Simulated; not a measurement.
CH9NOSi3: results and run times by method

CH9NOSi3 (SMILES N[SiH](C=O)[SiH2][SiH3]) has 15 atoms, and is taken here as neutral and with spin multiplicity 1. A run at the CCSD(T)/def2-SVP level (141 basis functions) finished in 15 s, on 2 threads of an Intel Xeon 6975P-C (Granite Rapids).

Neighbour distances include: Si–Si 2.36 to 2.37 Å, Si–N 1.73 Å, Si–C 1.94 Å, C–O 1.21 Å. Single points, run with an electronic-structure code. Hardware for each run: 2 threads of an Intel Xeon 6975P-C (Granite Rapids).

Method   Basis                       Energy (hartree)  Correlation energy (hartree)  Wall time  Notes
MP2      def2-TZVPP (345 functions)  −1040.29631       −0.97237                      12 s       18 frozen orbitals
CCSD(T)  def2-SVP (141 functions)    −1039.68895       −0.88170                      15 s       18 frozen orbitals

No ratio is drawn from the two times, since the runs differ in settings.

Another geometry was used too. Neighbour distances include: Si–Si 2.32 to 2.33 Å, Si–N 1.72 Å, Si–C 1.91 Å, C–O 1.21 Å. Single point, computed with an electronic-structure code. Settings: def2-SVP (141 functions); no search from other starts. r²SCAN-D4 took 2.0 s on 2 threads of an Intel Xeon 6975P-C (Granite Rapids). Result: energy −1041.38785 hartree, HOMO–LUMO gap 3.30 eV.

The CCSD(T)/def2-SVP run was launched with:
    dft run input.yaml --threads 2 --pin off --max-ram 5220MiB --events-out events.jsonl --progress --plain --runs-dir runs

Each time is the wall time of a single run on a host shared with other jobs, which makes it rough. The program was a development build of December 2026, and later builds may differ in speed. Unless noted, its times include a search for a lower state from other starts. The results hold for the settings shown, and need not be converged.
